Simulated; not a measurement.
# BSiH4O2Br: results and run times by method

BSiH4O2Br (SMILES BO[SiH](O)Br) has 9 atoms, and is taken here as neutral and with spin multiplicity 3, which need not be its ground state. A run at the PBE-QIDH/def2-SVP level (112 basis functions) needed 7.0 s, on 4 threads of an Intel Xeon Platinum 8488C (Sapphire Rapids). Every run below took under a minute.

Neighbour distances include: Si–Br 2.22 Å, Si–O 1.62 to 1.64 Å, B–O 1.35 Å, Si–H 1.47 Å. Single points with forces, computed with an electronic-structure code. Hardware for each run: 4 threads of an Intel Xeon Platinum 8488C (Sapphire Rapids).

| Method | Basis | Energy (hartree) | Dipole (D) | Wall time | Notes |
| --- | --- | --- | --- | --- | --- |
| BLYP-D3(BJ)-ATM | aug-cc-pVDZ (168 functions) | −3041.30762 | 1.46 | 17 s | restricted open-shell |
| PBE-QIDH | def2-SVP (112 functions) | −3039.65050 | – | 7.0 s | 17 frozen orbitals; unrestricted; density fitting |

No ratio is drawn from the two times, since the runs differ in settings.

The PBE-QIDH/def2-SVP run was launched with `dft run in.yaml --threads 4 --pin off --events-out ev --progress --plain --max-ram 10444MiB`.

Each time is the wall time of a single run on a shared host, where other jobs can slow it. The program was a development build of December 2026, and later builds may differ in speed. Unless noted, its times include a search for a lower state from other starts. The results hold for the settings shown, and need not be converged.
